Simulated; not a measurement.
# C4H5ClN2Si: results and run times by method

C4H5ClN2Si (SMILES [SiH3]c1ncc(Cl)cn1) has 13 atoms, and is taken here as neutral and with spin multiplicity 1. A run at the r²SCAN-D4/def2-SVP level (145 basis functions) finished in 6.0 s, on 2 threads of an Arm Neoverse V1. Every run below took under ten seconds.

Neighbour distances include: C–Cl 1.72 Å, Si–C 1.90 Å, C–N 1.32 to 1.33 Å, C–C 1.39 Å. Single points, run with an electronic-structure code. Each one ran with 2 threads of an Arm Neoverse V1.

| Method | Basis | Energy (hartree) | HOMO–LUMO gap (eV) | Wall time | Notes |
| --- | --- | --- | --- | --- | --- |
| r²SCAN-D4 | def2-SVP (145 functions) | −1013.97353 | 3.87 | 6.0 s | no search from other starts |
| HF | STO-3G (53 functions) | −1000.16599 | – | 0.75 s |  |

No ratio is drawn from the two times, since the runs differ in settings.

The r²SCAN-D4/def2-SVP run was launched with `dft run input.yaml --threads 2 --pin off --max-ram 5220MiB --events-out events.jsonl --progress --plain --runs-dir runs`.

Each time is the wall time of a single run on a host shared with other jobs, which makes it rough. The times of the program are those of a development build of December 2026. Unless noted, its times include a search for a lower state from other starts. Results belong to these settings; their convergence is not shown here.
